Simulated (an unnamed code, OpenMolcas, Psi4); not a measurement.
# AlNH2Cl at 21 levels of theory: results, times and hardware

AlNH2Cl has 5 atoms, and is taken here with a charge of −1 and with spin multiplicity 1. A run at the CCSD(T)/aug-cc-pVDZ level (95 basis functions) took 30 s in the unnamed code, on 1 thread of an Arm Neoverse N1. Every run below took under five minutes.

Neighbour distances: Al–Cl 2.12 Å, Al–N 1.76 Å, N–H 1.01 Å. Single points, run with the unnamed code.

| Method | Basis | Energy (hartree) | Correlation energy (hartree) | HOMO–LUMO gap (eV) | Wall time | Hardware | Notes |
| --- | --- | --- | --- | --- | --- | --- | --- |
| BLYP | aug-cc-pVDZ (95 functions) | −758.68614 | – | 1.46 | 13 s | 1 thread, Arm Neoverse N1 |  |
| revPBE | aug-cc-pVDZ (95 functions) | −758.55162 | – | 1.47 | 11 s | 1 thread, Arm Neoverse N1 |  |
| r²SCAN | aug-cc-pVDZ (95 functions) | −758.61797 | – | 1.90 | 25 s | 1 thread, Arm Neoverse N1 |  |
| HF | aug-cc-pVDZ (95 functions) | −757.13672 | – | 4.69 | 5.7 s | 1 thread, Arm Neoverse N1 |  |
| B3LYP | aug-cc-pVDZ (95 functions) | −758.74770 | – | 2.26 | 14 s | 1 thread, Arm Neoverse N1 |  |
| HSE06 | aug-cc-pVDZ (95 functions) | −758.36237 | – | 1.89 | 16 s | 1 thread, Arm Neoverse N1 |  |
| ωB97M-V | aug-cc-pVDZ (95 functions) | −758.65269 | – | 4.50 | 2.1 min | 1 thread, Arm Neoverse N1 |  |
| PBE-QIDH | aug-cc-pVDZ (95 functions) | −758.17010 | – | – | 21 s | 1 thread, Arm Neoverse N1 | 11 frozen orbitals |
| MP2 | aug-cc-pVDZ (95 functions) | −757.54292 | −0.40620 | – | 6.9 s | 1 thread, Arm Neoverse N1 | 11 frozen orbitals |
| RPA@PBE | aug-cc-pVDZ (95 functions) | −757.76694 | −0.65435 | – | 22 s | 1 thread, Arm Neoverse N1 | 11 frozen orbitals |
| CCSD(T) | aug-cc-pVDZ (95 functions) | −757.58647 | −0.44975 | – | 30 s | 1 thread, Arm Neoverse N1 | 11 frozen orbitals |
| CCSDT | STO-3G (25 functions) | −748.45541 | −0.08607 | – | 0.38 s | 1 thread, Arm Neoverse V2 | 11 frozen orbitals |
| CCSDT(Q) | STO-3G (25 functions) | −748.45544 | −0.08611 | – | 0.42 s | 1 thread, Arm Neoverse V2 | 11 frozen orbitals |
| CCSDTQ | STO-3G (25 functions) | −748.45545 | −0.08611 | – | 9.3 s | 1 thread, Arm Neoverse V2 | 11 frozen orbitals |
| full CI | STO-3G (25 functions) | −748.45544 | – | – | 16 s | 1 thread, Arm Neoverse V2 | 11 frozen orbitals |

At the same numerical settings on the same kind of machine, r²SCAN/aug-cc-pVDZ took about 2.3 times as long as revPBE/aug-cc-pVDZ, HSE06/aug-cc-pVDZ about 1.5 times and PBE-QIDH/aug-cc-pVDZ about 1.9 times. No ratio to revPBE/aug-cc-pVDZ is drawn for some of the others, because of different hardware or settings or possibly different loads on the hosts. The highest filled level lies above zero in at least one run, where the extra charge is then held only by the finite basis. MP2/aug-cc-pVDZ gives 90 % of the correlation energy of CCSD(T)/aug-cc-pVDZ.

The geometry is the same as above. Single points, computed with Psi4 1.11. Settings: aug-cc-pVDZ (95 functions).

| Method | Energy (hartree) | Correlation energy (hartree) | HOMO–LUMO gap (eV) | Hardware | Notes |
| --- | --- | --- | --- | --- | --- |
| PBE | −758.31530 | – | 1.52 | 1 thread, Intel Xeon Platinum 8581C (Emerald Rapids) | also forces |
| r²SCAN | −758.61786 | – | 1.90 | 1 thread, Intel Xeon Platinum 8581C (Emerald Rapids) | also forces |
| HF | −757.13672 | – | 4.69 | 1 thread, Intel Xeon Platinum 8488C (Sapphire Rapids) | also forces |
| PBE0 | −758.37880 | – | 2.49 | 1 thread, Intel Xeon 6975P-C (Granite Rapids) | also forces |
| DSD-PBEP86 | −757.99098 | – | – | 1 thread, Intel Xeon 6975P-C (Granite Rapids) | 11 frozen orbitals; density fitting for correlation |
| MP2 | −757.54292 | −0.40620 | – | 1 thread, Intel Xeon Platinum 8488C (Sapphire Rapids) | 11 frozen orbitals |
| MP3 | −757.56880 | −0.43208 | – | 1 thread, Intel Xeon 6975P-C (Granite Rapids) | 11 frozen orbitals |
| CCSD | −757.57187 | −0.43515 | – | 1 thread, Intel Xeon Platinum 8488C (Sapphire Rapids) | 11 frozen orbitals |

The highest filled level lies above zero in at least one run, where the extra charge is then held only by the finite basis. MP2 gives 93 % of the correlation energy of CCSD.

The geometry is the same as above. Single points, computed with OpenMolcas 26.06. Settings: aug-cc-pVDZ (95 functions). Each one ran with 1 thread of an Intel Xeon Platinum 8259CL (Cascade Lake).

| Method | Energy (hartree) | Correlation energy (hartree) | HOMO–LUMO gap (eV) | Notes |
| --- | --- | --- | --- | --- |
| PBE | −758.31530 | – | 1.52 |  |
| r²SCAN | −758.61794 | – | 1.90 |  |
| HF | −757.13672 | – | 4.69 |  |
| B3LYP | −758.74769 | – | 2.26 |  |
| B2PLYP | −758.39531 | – | – | 11 frozen orbitals |
| MP2 | −757.54292 | −0.40620 | – | 11 frozen orbitals |
| CCSD(T) | −757.58647 | −0.44975 | – | 11 frozen orbitals |

The highest filled level lies above zero in at least one run, where the extra charge is then held only by the finite basis. MP2 gives 90 % of the correlation energy of CCSD(T).

The CCSD(T)/aug-cc-pVDZ (unnamed code) run was launched with `dft run run.yaml --threads 1 --pin off --max-ram 3480MiB --events-out events.jsonl --progress --plain --runs-dir runs`.

Times are wall-clock times, each measured once on a shared host, where other jobs can slow it. The times of the unnamed code are those of a development build of December 2026. Unless noted, its times include a search for a lower state from other starts. The results hold for the settings shown, and need not be converged.
